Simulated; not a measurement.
# What HF and r²SCAN cost for NaSi2OCl2

NaSi2OCl2 (SMILES [O][Si]1[Na]23<-[Cl][Si]12[Cl]->3) has 6 atoms, and is taken here as neutral and with spin multiplicity 2. A run at the r²SCAN-D4/def2-SVP level (101 basis functions) took 6.3 s, on 2 threads of an Arm Neoverse V1. Every run below took under ten seconds.

Neighbour distances include: Si–Cl 2.19 Å, Na–Cl 2.60 Å, Si–Si 2.34 Å, Na–Si 2.92 to 3.12 Å. Single points, computed with an electronic-structure code. Settings: unrestricted. Each one ran with 2 threads of an Arm Neoverse V1.
- r²SCAN-D4 (def2-SVP, 101 functions; no search from other starts): 6.3 s; energy −1736.25582 hartree
- HF (STO-3G, 50 functions): 2.8 s; energy −1714.18975 hartree

No cost ratio is given, since the runs differ in settings. ⟨S²⟩ of the unrestricted determinant reaches 1.30, against 0.75 for a pure spin state.

The r²SCAN-D4/def2-SVP run was launched with `dft run input.yaml --threads 2 --pin off --max-ram 4350MiB --events-out events.jsonl --progress --plain --runs-dir runs`.

Each time is the wall time of a single run on a host shared with other jobs, which makes it rough. The program was a development build of December 2026, and later builds may differ in speed. Unless noted, its times include a search for a lower state from other starts. The results hold for the settings shown, and need not be converged.
